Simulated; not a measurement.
# The cost of calculations on C4H7BrClF

C4H7BrClF (SMILES CCC(F)(Cl)CBr) has 14 atoms, and is taken here as neutral and with spin multiplicity 1. A run at the CCSD(T)/def2-SVP level (155 basis functions) took 44 s, on 4 threads of an Arm Neoverse V2. Every run below took under a minute.

Neighbour distances include: C–Br 1.96 Å, C–Cl 1.84 Å, C–F 1.37 Å, C–C 1.52 to 1.53 Å. Single points, computed with an electronic-structure code. Each run used 4 threads of an Arm Neoverse V2.
- MP2 (def2-TZVPP, 343 functions; 19 frozen orbitals): 9.6 s; energy −3288.42505 hartree, correlation energy −1.40867 hartree
- CCSD(T) (def2-SVP, 155 functions; 19 frozen orbitals): 44 s; energy −3287.45739 hartree, correlation energy −1.21137 hartree

No cost ratio is given, since the runs differ in settings.

Another geometry was used too. Neighbour distances include: C–Br 1.93 Å, C–Cl 1.80 Å, C–F 1.37 Å, C–C 1.52 to 1.53 Å. Single point, run with an electronic-structure code. Settings: def2-SVP (155 functions); no search from other starts. r²SCAN-D4 took 2.0 s on 4 threads of an Arm Neoverse V2. Result: energy −3290.02586 hartree.

The CCSD(T)/def2-SVP run was launched with `dft run input.yaml --threads 4 --pin off --max-ram 7830MiB --events-out events.jsonl --progress --plain --runs-dir runs`.

Each time is the wall time of a single run on a host shared with other jobs, which makes it rough. The program was a development build of December 2026, and later builds may differ in speed. Unless noted, its times include a search for a lower state from other starts. Results belong to these settings; their convergence is not shown here.
